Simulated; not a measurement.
C2H3Te at 2 levels of theory: results, times and hardware

C2H3Te has 6 atoms, and is taken here as neutral and with spin multiplicity 2. A geometry optimisation at the PBE0/def2-SVP level (69 basis functions) needed 18 s, on 2 threads of an Arm Neoverse V1.

Neighbour distances at the start: C–Te 2.05 Å, C–C 1.30 Å, Te–H 1.65 Å, C–H 1.08 to 1.09 Å. Geometry optimisation, run with an electronic-structure code. Settings: def2-SVP (69 functions); unrestricted; core potential. PBE0 took 18 s on 2 threads of an Arm Neoverse V1. Result: energy −345.77142 hartree, dipole 0.77 D.

Neighbour distances at the start: C–Te 2.07 Å, C–C 1.33 Å, Te–H 1.69 Å, C–H 1.11 Å. Geometry optimisation, run with an electronic-structure code. Settings: def2-TZVP (130 functions); unrestricted; core potential. r²SCAN-D4 took 1.7 min on 1 thread of an Arm Neoverse V1. Result: energy −346.01761 hartree, dipole 0.67 D.

The PBE0/def2-SVP run was launched with:
    dft run input.yaml --threads 2 --pin off --max-ram 3072MiB --backend cpu --events-out ev --progress --plain --runs-dir out

Times are wall-clock times, each measured once on a host shared with other jobs, which makes it rough. The program was a development build of December 2026, and later builds may differ in speed. Unless noted, its times include a search for a lower state from other starts. The results hold for the settings shown, and need not be converged.
